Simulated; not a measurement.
# The cost of calculations on ReRh

The system is a crystal of composition ReRh. A run at the r²SCAN level (2 atoms, 20×20×14 k mesh) finished in 96 s, on 1 thread of an Intel Xeon Platinum 8259CL (Cascade Lake).

Cell: 2 atoms, space group P4/mmm, edges of 2.696, 2.696 and 3.953 Å, angles of 90°, 14.36 Å³ per atom. Single points with forces, stress, bands on a path, DOS, Bader charges and populations, computed with an electronic-structure code. Settings: a 20×20×14 k mesh; no spin polarisation. Each run used 1 thread of an Intel Xeon Platinum 8259CL (Cascade Lake).
- PBE (plane waves to 420 eV with PAW): 52 s; no gap, pressure 0.0 GPa
- r²SCAN (plane waves to 500 eV with PAW; also fields on a grid): 96 s; no gap, pressure −6.5 GPa

No ratio is drawn from the two times, since the runs differ in settings.

The r²SCAN run was launched with `dft run input.yaml --threads 1 --pin off --max-ram 2560MiB --backend cpu --events-out ev --progress --plain --runs-dir out`.

Each time is the wall time of a single run on a shared host, where other jobs can slow it. The program was a development build of December 2026, and later builds may differ in speed. Results belong to these settings; their convergence is not shown here.
